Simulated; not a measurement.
How long does PBE0 take for C27H22N2?

C27H22N2 (SMILES CN(C)c1ccc(-c2ccc(-c3ccc(-c4ccc(C#N)cc4)cc3)cc2)cc1) has 51 atoms, and is taken here as neutral and with spin multiplicity 3, which need not be its ground state. A run at the PBE0-D4/def2-TZVP level (1031 basis functions) needed 17 s, on one NVIDIA H100 GPU and 2 threads of an AMD EPYC 7R13 (Zen 3).

Neighbour distances: C–N 1.17 to 1.45 Å, C–C 1.39 to 1.48 Å, C–H 1.09 to 1.11 Å. Single points, run with an electronic-structure code. Settings: def2-TZVP (1031 functions); unrestricted; no search from other starts; density fitting. Hardware for each run: one NVIDIA H100 GPU and 2 threads of an AMD EPYC 7R13 (Zen 3).

Method   Energy (hartree)  Wall time  Notes
PBE-D4   −1150.53847       12 s       started from an earlier run
PBE0-D4  −1150.60763       17 s

No cost ratio is given, since the runs differ in settings.

The PBE0-D4 run was launched with:
    dft run in.yaml --threads 2 --pin off --events-out ev --progress --plain --max-ram 31744MiB --backend cuda --devices 0, --max-vram 18GiB

Each time is the wall time of a single run on a shared host, where other jobs can slow it. Other jobs may have used the GPU too. The times of the program are those of a development build of December 2026. Results belong to these settings; their convergence is not shown here.
